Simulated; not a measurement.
# In32O49 at 2 levels of theory: results, times and hardware

The system is a supercell of composition In32O49 with a charge of +1 per cell. A run at the HSE06 level (81 atoms, 1×1×1 shifted k mesh) finished in 93 s, on one NVIDIA GB300 GPU and 8 threads of an Arm Neoverse V2. Every run below took under five minutes.

Cell: 81 atoms, edges of 10.161 Å, angles of 90°, 12.95 Å³ per atom. Single points with forces, populations and analysis of states, run with an electronic-structure code. Settings: a 1×1×1 shifted k mesh; spin-polarised; symmetry off. Each run used one NVIDIA GB300 GPU and 8 threads of an Arm Neoverse V2.

| Method | Basis | Gap (eV) | Largest force (eV/Å) | Net moment (μB) | Wall time |
| --- | --- | --- | --- | --- | --- |
| r²SCAN | PAW, 500 eV | 0.59 | 0.302 | 1.00 | 11 s |
| HSE06 | PAW, 420 eV | 1.59 | 1.940 | 1.00 | 93 s |

No ratio is drawn from the two times, since the runs differ in settings.

The HSE06 run was launched with `dft run in.yaml --threads 8 --pin off --max-ram 118750MiB --runs-dir r --events-out ev --progress --plain --backend cuda --devices 0,`.

Each time is the wall time of a single run on a host shared with other jobs, which makes it rough. Other jobs may have used the GPU too. The times of the program are those of a development build of December 2026. With spin, its times can include a search for a lower state. Gaps lie between the cell's highest filled and lowest empty level on the k mesh. The results hold for the settings shown, and need not be converged.
